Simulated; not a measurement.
# C5H6N2 at 3 levels of theory: results, times and hardware

C5H6N2 (SMILES CCC(C#N)C#N) has 13 atoms, and is taken here as neutral and with spin multiplicity 1. A run at the CCSD(T)/def2-SVP level (128 basis functions) needed 29 s, on 2 threads of an Arm Neoverse V2. Every run below took under a minute.

Neighbour distances: C–N 1.17 Å, C–C 1.47 to 1.56 Å, C–H 1.11 Å. Single points, run with an electronic-structure code. Each run used 2 threads of an Arm Neoverse V2.

| Method | Basis | Energy (hartree) | Correlation energy (hartree) | Wall time | Notes |
| --- | --- | --- | --- | --- | --- |
| MP2 | def2-TZVPP (301 functions) | −303.00880 | −1.19257 | 9.9 s | 7 frozen orbitals |
| CCSD(T) | def2-SVP (128 functions) | −302.54394 | −1.06902 | 29 s | 7 frozen orbitals |

No ratio is drawn from the two times, since the runs differ in settings.

Another geometry was used too. Neighbour distances: C–N 1.14 Å, C–C 1.45 to 1.55 Å, C–H 1.09 to 1.10 Å. Single point, run with an electronic-structure code. Settings: def2-SVP (128 functions); no search from other starts. r²SCAN-D4 took 2.4 s on 2 threads of an Arm Neoverse V2. Result: energy −303.19329 hartree, HOMO–LUMO gap 7.68 eV.

The CCSD(T)/def2-SVP run was launched with `dft run input.yaml --threads 2 --pin off --max-ram 5220MiB --events-out events.jsonl --progress --plain --runs-dir runs`.

Times are wall-clock times, each measured once on a shared host, where other jobs can slow it. The program was a development build of December 2026, and later builds may differ in speed. Unless noted, its times include a search for a lower state from other starts. Results belong to these settings; their convergence is not shown here.
